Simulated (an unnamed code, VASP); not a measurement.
# CaSi11N15: results and run times by method

The system is a supercell of composition CaSi11N15 with a charge of −1 per cell. A run at the HSE06 level (27 atoms, 1×1×1 shifted k mesh) took 3.4 s in the unnamed code, on 8 threads of an AMD EPYC 9R45 (Zen 5), building on an earlier run.

Cell: 27 atoms, edges of 7.663, 7.663 and 5.852 Å, angles of 90°, 90° and 120°, 11.02 Å³ per atom. Single points with forces, run with the unnamed code. Settings: a 1×1×1 shifted k mesh; no spin polarisation. Each run used 8 threads of an AMD EPYC 9R45 (Zen 5).

| Method | Basis | Gap (eV) | Largest force (eV/Å) | Wall time | Notes |
| --- | --- | --- | --- | --- | --- |
| LDA | PAW (an earlier set), 420 eV | 2.34 | 0.255 | 0.68 s |  |
| PBE | PAW (an earlier set), 550 eV | 2.37 | 0.013 | 0.88 s |  |
| r²SCAN | PAW (an earlier set), 500 eV | 2.69 | 0.357 | 1.2 s |  |
| HSE06 | PAW (an earlier set), 420 eV | 3.56 | 0.389 | 3.4 s | started from an earlier run; also populations and analysis of states |

No ratio to PBE is drawn for r²SCAN or HSE06, since the runs differ in settings. The gap is 1.22 eV wider with HSE06 than with LDA.

The cell is the same as above. Single points with forces and stress, run with VASP 6.6.1. Settings: no spin polarisation.

| Method | Basis | k mesh | Largest force (eV/Å) | Hardware | Notes |
| --- | --- | --- | --- | --- | --- |
| PBE | PAW (Ca_sv, N, Si), 520 eV | 1×1×1 | 1.252 | 1 MPI rank, AMD EPYC (Zen 5) | also fields on a grid |
| r²SCAN | PAW (Ca_sv, N, Si), 580 eV | 1×1×1 shifted | 0.425 | 1 MPI rank, Intel Xeon | symmetry off |
| HSE06 | PAW (Ca_sv, N, Si), 520 eV | 1×1×1 shifted | 0.394 | 1 MPI rank, Intel Xeon | PRECFOCK = Fast; symmetry off; also fields on a grid |

The HSE06 (unnamed code) run was launched with `dft run input.yaml --threads 8 --pin off --max-ram 18841MiB --backend cpu --events-out ev --progress --plain --runs-dir out`.

Times are wall-clock times, each measured once on a host shared with other jobs, which makes it rough. The unnamed code was a development build of December 2026, and later builds may differ in speed. Gaps lie between the cell's highest filled and lowest empty level on the k mesh. The 1×1×1 mesh is coarse, and a denser one would cost more. Results belong to these settings; their convergence is not shown here.
